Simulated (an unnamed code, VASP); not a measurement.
# What HSE06 cost for Cs8Pb8Br24

The system is a supercell of composition Cs8Pb8Br24. A run at the HSE06 level (40 atoms, 1×1×1 shifted k mesh) finished in 24 s in the unnamed code, on one NVIDIA H100 GPU and 4 threads of an AMD EPYC 7R13 (Zen 3).

Cell: 40 atoms, edges of 11.763 Å, angles of 90°, 40.69 Å³ per atom. Single point with forces, populations, fields on a grid and analysis of states, computed with the unnamed code. Settings: plane waves to 420 eV with PAW; a 1×1×1 shifted k mesh; no spin polarisation; symmetry off. HSE06 took 24 s on one NVIDIA H100 GPU and 4 threads of an AMD EPYC 7R13 (Zen 3). Result: gap 3.81 eV, largest force 0.067 eV/Å.

The cell is the same as above. Single point with forces and stress, computed with VASP 6.6.1. Settings: plane waves to 400 eV with PAW (Br, Cs_sv, Pb_d); a 1×1×1 shifted k mesh; no spin polarisation; symmetry off. PBEsol result: gap 2.95 eV, pressure −0.4 GPa, largest force 0.025 eV/Å.

The HSE06 run was launched with `dft run in.yaml --threads 4 --pin off --max-ram 42750MiB --runs-dir r --events-out ev --progress --plain --backend cuda --devices 0, --max-vram 37GiB`.

Times are wall-clock times, each measured once on a shared host, where other jobs can slow it. Other jobs may have used the GPU too. The unnamed code was a development build of December 2026, and later builds may differ in speed. Gaps lie between the cell's highest filled and lowest empty level on the k mesh. The results hold for the settings shown, and need not be converged.
